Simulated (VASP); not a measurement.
# The cost of calculations on TiSnO3

The system is a crystal of composition TiSnO3. A run at the r²SCAN+U level (10 atoms, 5×5×7 k mesh) took 10 min in VASP, with 1 MPI rank on an AMD EPYC 9R14 (Zen 4).

Starting cell: 5 atoms, space group Pm-3m, edges of 3.951 Å, angles of 90°, 12.33 Å³ per atom. Relaxations of cell and atoms, run with VASP 6.6.1. Settings: plane waves to 600 eV with PAW (O, Sn_d, Ti_sv); no spin polarisation. Each run used 1 MPI rank on an Intel Xeon Platinum 8488C (Sapphire Rapids).
- PBE+U (8×8×8 mesh; U = 4 eV on Ti): 80 s; relaxed volume 12.53 Å³/atom, gap 1.65 eV
- revPBE-D3(BJ) (4×4×4 mesh): 35 s; relaxed volume 12.06 Å³/atom, gap 1.05 eV

No ratio is drawn from the two times, since the runs differ in settings.

Another cell: 10 atoms, space group Pm-3m, edges of 5.391, 5.391 and 3.812 Å, angles of 90°, 11.08 Å³ per atom. Single point with fields on a grid, run with VASP 6.6.1. Settings: plane waves to 660 eV with PAW (O, Sn_d, Ti_sv); a 5×5×7 k mesh; no spin polarisation. r²SCAN+U (U = 4.33 eV on Ti) took 10 min with 1 MPI rank on an AMD EPYC 9R14 (Zen 4). Result: gap 1.88 eV, pressure 24.5 GPa.

The time of r²SCAN+U includes a first step with PBE, which took 2.3 min.

Each step of the r²SCAN+U run was launched with `mpirun -np 1 vasp_std > vasp.out`.

Each time is the wall time of a single run on a host shared with other jobs, which makes it rough. Gaps are read on the k mesh, which can miss the band edges. Results belong to these settings; their convergence is not shown here.
